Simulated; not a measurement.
# Sn20H28: results and run times by method

Sn20H28 has 48 atoms, and is taken here with a charge of +1 and with spin multiplicity 2. A run at the PBE0-D4/def2-SVP level (660 basis functions) took 18 s, on one NVIDIA H100 GPU and 4 threads of an AMD EPYC 7R13 (Zen 3).

Neighbour distances: Sn–Sn 2.81 to 2.83 Å, Sn–H 1.74 to 1.75 Å. Single points, run with an electronic-structure code. Settings: def2-SVP (660 functions); unrestricted; no search from other starts; density fitting; core potential. Hardware for each run: one NVIDIA H100 GPU and 4 threads of an AMD EPYC 7R13 (Zen 3).

| Method | Energy (hartree) | Wall time | Notes |
| --- | --- | --- | --- |
| PBE-D4 | −4302.90811 | 9.6 s | started from an earlier run |
| PBE0-D4 | −4303.13848 | 18 s |  |
| r²SCANh-D4 | −4304.33872 | 18 s | started from an earlier run |

No ratio to PBE-D4 is drawn for PBE0-D4 or r²SCANh-D4, because of different settings or a start from an earlier run.

The PBE0-D4 run was launched with `dft run in.yaml --threads 4 --pin off --events-out ev --progress --plain --max-ram 46080MiB --backend cuda --devices 0, --max-vram 37GiB`.

Times are wall-clock times, each measured once on a host shared with other jobs, which makes it rough. Other jobs may have used the GPU too. The program was a development build of December 2026, and later builds may differ in speed. Results belong to these settings; their convergence is not shown here.
